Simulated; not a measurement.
# CH8OSi3 at 11 levels of theory: results, times and hardware

CH8OSi3 (SMILES C1O[SiH2][SiH2][SiH2]1) has 13 atoms, and is taken here as neutral and with spin multiplicity 1. A run at the CCSD(T)/def2-TZVPP level (300 basis functions) took 3.1 min, on 4 threads of an Intel Xeon Platinum 8375C (Ice Lake).

Neighbour distances include: Si–Si 2.34 to 2.35 Å, Si–O 1.66 Å, Si–C 1.92 Å, C–O 1.42 Å. Single points, computed with an electronic-structure code. Each one ran with 4 threads of an Intel Xeon Platinum 8375C (Ice Lake).

| Method | Basis | Energy (hartree) | Correlation energy (hartree) | HOMO–LUMO gap (eV) | Dipole (D) | Wall time | Notes |
| --- | --- | --- | --- | --- | --- | --- | --- |
| LDA | def2-TZVPP (300 functions) | −982.28926 | – | 4.64 | – | 1.5 s |  |
| revPBE-D4 | def2-TZVPP (300 functions) | −986.52943 | – | 4.77 | – | 4.2 s |  |
| B97M-V | def2-TZVPP (300 functions) | −986.47361 | – | 5.14 | – | 12 s |  |
| r²SCAN-D4 | def2-TZVPP (300 functions) | −986.57660 | – | 5.23 | 0.83 | 5.5 s | also forces |
| BHLYP-D4 | def2-TZVPP (300 functions) | −986.66901 | – | 8.53 | – | 6.5 s |  |
| HSE06-D4 | def2-TZVPP (300 functions) | −986.20264 | – | 5.91 | – | 7.5 s |  |
| PBE0-D4 | def2-TZVPP (300 functions) | −986.22941 | – | 6.67 | – | 6.5 s |  |
| B2PLYP | def2-TZVPP (300 functions) | −986.25902 | – | – | – | 7.5 s | 17 frozen orbitals |
| MP2 | def2-QZVPP (564 functions) | −985.14549 | −0.82881 | – | – | 24 s | 17 frozen orbitals |
| RPA@PBE | def2-TZVPP (300 functions) | −985.57478 | −1.36643 | – | – | 8.0 s | 17 frozen orbitals |
| CCSD(T) | def2-TZVPP (300 functions) | −985.15390 | −0.86941 | – | – | 3.1 min | 17 frozen orbitals |

On like hardware and at like settings, B2PLYP/def2-TZVPP took about 5.0 times as long as LDA/def2-TZVPP, RPA@PBE/def2-TZVPP about 5.3 times and CCSD(T)/def2-TZVPP about 120 times. No ratio to LDA/def2-TZVPP is drawn for r²SCAN-D4/def2-TZVPP or MP2/def2-QZVPP, since the runs differ in settings.

The CCSD(T)/def2-TZVPP run was launched with `dft run in.yaml --threads 4 --pin off --events-out ev --progress --plain --max-ram 10444MiB`.

Times are wall-clock times, each measured once on a shared host, where other jobs can slow it. The program was a development build of December 2026, and later builds may differ in speed. Unless noted, its times include a search for a lower state from other starts. Results belong to these settings; their convergence is not shown here.
